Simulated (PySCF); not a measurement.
[The picture that belongs here is missing.]

*C$_{3}$H$_{5}$, doublet, SMILES `[CH2]C=C`. Fukui function f⁻ = ρ(N) − ρ(N−1) at fixed geometry, surfaces at ±0.02 e/Å³ (green positive, purple negative).*

Method: PBE/def2-SVPD; geometry: GFN2-xTB; program: PySCF.

Question: Which sites does the map favour for electrophilic attack?

Answer: f⁻ (Hirshfeld-condensed) is largest on C1 and C3 (0.25), C2 (0.09) and H4 and H7 (0.09); the vertical ionisation energy is 8.13 eV. Orbital relaxation makes it negative in places (0.17 e in all).

```csv
atom,f⁻,charge
C1,+0.25,−0.07
C2,+0.09,−0.05
C3,+0.25,−0.07
H4,+0.09,+0.04
H5,+0.08,+0.04
H6,+0.06,+0.04
H7,+0.09,+0.04
H8,+0.08,+0.04
```
